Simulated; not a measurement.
# What HF and r²SCAN cost for SiSbNS

SiSbNS (SMILES [S-][N+]1=[Si]=[Sb]1) has 4 atoms, and is taken here as neutral and with spin multiplicity 1. A run at the r²SCAN-D4/def2-SVP level (76 basis functions) finished in 2.7 s, on 1 thread of an Arm Neoverse V1. Every run below took under ten seconds.

Neighbour distances: Si–Sb 2.56 Å, Sb–N 2.06 Å, N–S 1.62 Å, Si–N 1.73 Å. Single points, run with an electronic-structure code. Hardware for each run: 1 thread of an Arm Neoverse V1.
- r²SCAN-D4 (def2-SVP, 76 functions; no search from other starts; core potential): 2.7 s; energy −982.39216 hartree, HOMO–LUMO gap 0.79 eV
- HF (STO-3G, 50 functions): 1.2 s; energy −6983.79628 hartree

No cost ratio is given, since the runs differ in settings.

The r²SCAN-D4/def2-SVP run was launched with `dft run input.yaml --threads 1 --pin off --max-ram 2610MiB --events-out events.jsonl --progress --plain --runs-dir runs`.

Each time is the wall time of a single run on a shared host, where other jobs can slow it. The program was a development build of December 2026, and later builds may differ in speed. Unless noted, its times include a search for a lower state from other starts. Results belong to these settings; their convergence is not shown here.
